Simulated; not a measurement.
# Timings for SnH4OClF: PBE and r²SCAN

SnH4OClF has 8 atoms, and is taken here as neutral and with spin multiplicity 1. A geometry optimisation at the r²SCAN-D4/def2-SVP level (92 basis functions) needed 48 s, on 2 threads of an Arm Neoverse V1. Every run below took under a minute.

Neighbour distances at the start include: Sn–Cl 2.40 Å, Sn–O 1.98 Å, Sn–H 1.69 to 1.72 Å, F–H 0.93 Å. No bond of normal length joins SnH3OCl and HF, which come within 2.56 Å. Geometry optimisation, computed with an electronic-structure code. Settings: def2-SVP (92 functions); core potential. r²SCAN-D4 took 48 s on 2 threads of an Arm Neoverse V1. Result: energy −851.69197 hartree, dipole 2.58 D.

Neighbour distances at the start include: Sn–Cl 2.36 Å, Sn–O 1.99 Å, Sn–H 1.72 to 1.73 Å, F–H 0.93 Å. No bond of normal length joins SnH3OCl and HF, which come within 2.20 Å. Geometry optimisation, computed with an electronic-structure code. Settings: def2-SVP (92 functions); core potential. PBE took 38 s on 2 threads of an AMD EPYC 7R43 (Zen 3). Result: energy −851.35425 hartree, dipole 3.26 D.

The r²SCAN-D4 run was launched with `dft run input.yaml --threads 2 --pin off --max-ram 3072MiB --backend cpu --events-out ev --progress --plain --runs-dir out`.

Each time is the wall time of a single run on a shared host, where other jobs can slow it. The program was a development build of December 2026, and later builds may differ in speed. Unless noted, its times include a search for a lower state from other starts. Results belong to these settings; their convergence is not shown here.
